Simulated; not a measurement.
# How long does r²SCAN take for Al2SiH5F?

Al2SiH5F has 9 atoms, and is taken here as neutral and with spin multiplicity 1. A run at the r²SCAN-D4/def2-SVP level (93 basis functions) took 4.2 s, on 1 thread of an Intel Xeon at 2.5 GHz (Skylake/Cascade Lake). Every run below took under ten seconds.

Neighbour distances: Al–Si 2.44 to 2.45 Å, Al–F 1.65 Å, Si–H 1.51 Å, Al–H 1.54 to 1.89 Å. Single points, run with an electronic-structure code. Each one ran with 1 thread of an Intel Xeon at 2.5 GHz (Skylake/Cascade Lake).
- r²SCAN-D4 (def2-SVP, 93 functions; no search from other starts): 4.2 s; energy −876.73398 hartree
- HF (STO-3G, 37 functions): 0.53 s; energy −864.49230 hartree

No cost ratio is given, since the runs differ in settings.

The r²SCAN-D4/def2-SVP run was launched with `dft run input.yaml --threads 1 --pin off --max-ram 2610MiB --events-out events.jsonl --progress --plain --runs-dir runs`.

Each time is the wall time of a single run on a shared host, where other jobs can slow it. The program was a development build of December 2026, and later builds may differ in speed. Unless noted, its times include a search for a lower state from other starts. Results belong to these settings; their convergence is not shown here.
